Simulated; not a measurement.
# What HF and r²SCAN cost for GaH2SeCl3

GaH2SeCl3 (SMILES Cl[SeH+][GaH-]([Cl])[Cl]) has 7 atoms, and is taken here as neutral and with spin multiplicity 1. A run at the r²SCAN-D4/def2-SVP level (128 basis functions) finished in 5.7 s, on 2 threads of an Intel Xeon at 2.5 GHz (Skylake/Cascade Lake).

Neighbour distances include: Ga–Se 2.85 Å, Se–Cl 2.12 Å, Ga–Cl 2.09 Å, Se–H 1.46 Å. Single points, run with an electronic-structure code. Each run used 2 threads of an Intel Xeon at 2.5 GHz (Skylake/Cascade Lake).

| Method | Basis | Energy (hartree) | HOMO–LUMO gap (eV) | Wall time | Notes |
| --- | --- | --- | --- | --- | --- |
| r²SCAN-D4 | def2-SVP (128 functions) | −5707.24494 | 3.34 | 5.7 s | no search from other starts |
| HF | STO-3G (65 functions) | −5639.47016 | – | 1.9 s |  |

No cost ratio is given, since the runs differ in settings.

The r²SCAN-D4/def2-SVP run was launched with `dft run input.yaml --threads 2 --pin off --max-ram 6090MiB --events-out events.jsonl --progress --plain --runs-dir runs`.

Times are wall-clock times, each measured once on a shared host, where other jobs can slow it. The times of the program are those of a development build of December 2026. Unless noted, its times include a search for a lower state from other starts. Results belong to these settings; their convergence is not shown here.
